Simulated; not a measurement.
# The cost of calculations on W24S47O

The system is a supercell of composition W24S47O with a charge of −1 per cell. A run at the HSE06 level (72 atoms, 1×1×1 shifted k mesh) needed 66 s, on one NVIDIA H100 GPU and 4 threads of an AMD EPYC 7R13 (Zen 3), building on an earlier run. Every run below took under five minutes.

Cell: 72 atoms, edges of 10.833, 10.833 and 12.165 Å, angles of 90°, 90° and 120°, 17.17 Å³ per atom. Single points with forces, run with an electronic-structure code. Settings: spin-polarised; total moment held. Each one ran with one NVIDIA H100 GPU and 4 threads of an AMD EPYC 7R13 (Zen 3).
- PBE (plane waves to 420 eV with PAW (an earlier set); 2×2×2 shifted mesh; started from an earlier run; also populations, field gradients and analysis of states): 23 s; no gap, largest force 0.183 eV/Å, net moment 1.00 μB
- r²SCAN (plane waves to 500 eV with PAW (an earlier set); 2×2×2 shifted mesh): 23 s; no gap, largest force 0.384 eV/Å, net moment 1.00 μB
- HSE06 (plane waves to 420 eV with PAW (an earlier set); 1×1×1 shifted mesh; started from an earlier run; also populations, field gradients and analysis of states): 66 s; gap 0.27 eV, largest force 0.655 eV/Å, net moment 1.00 μB

No ratio to PBE is drawn for r²SCAN or HSE06, since the runs differ in settings. At one k point in this cell, the results of HSE06 may be off.

Each time is the wall time of a single run on a shared host, where other jobs can slow it. Other jobs may have used the GPU too. The program was a development build of December 2026, and later builds may differ in speed. With spin, its times can include a search for a lower state. Gaps lie between the cell's highest filled and lowest empty level on the k mesh. The results hold for the settings shown, and need not be converged.
